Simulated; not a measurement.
# What PBE and PBE0 cost for C4H8Cl3NSn

C4H8Cl3NSn has 17 atoms, and is taken here as neutral and with spin multiplicity 3, which need not be its ground state. A run at the PBE0-D4/def2-TZVP level (364 basis functions) took 58 s, on 4 threads of an Arm Neoverse V2. Every run below took under a minute.

Neighbour distances include: Sn–Cl 2.35 to 2.38 Å, Sn–N 2.07 Å, C–N 1.47 Å, C–C 1.55 to 1.56 Å. Single points, computed with an electronic-structure code. Settings: def2-TZVP (364 functions); unrestricted; no search from other starts; core potential. Each one ran with 4 threads of an Arm Neoverse V2.

| Method | Energy (hartree) | Wall time | Notes |
| --- | --- | --- | --- |
| PBE-D4 | −1806.22633 | 19 s | started from an earlier run |
| r²SCAN-D4 | −1806.92226 | 41 s | started from an earlier run |
| PBE0-D4 | −1806.36269 | 58 s |  |

No ratio to PBE-D4 is drawn for r²SCAN-D4 or PBE0-D4, because of different settings or a start from an earlier run.

The PBE0-D4 run was launched with `dft run in.yaml --threads 4 --pin off --events-out ev --progress --plain --max-ram 6963MiB`.

Each time is the wall time of a single run on a host shared with other jobs, which makes it rough. The program was a development build of December 2026, and later builds may differ in speed. The results hold for the settings shown, and need not be converged.
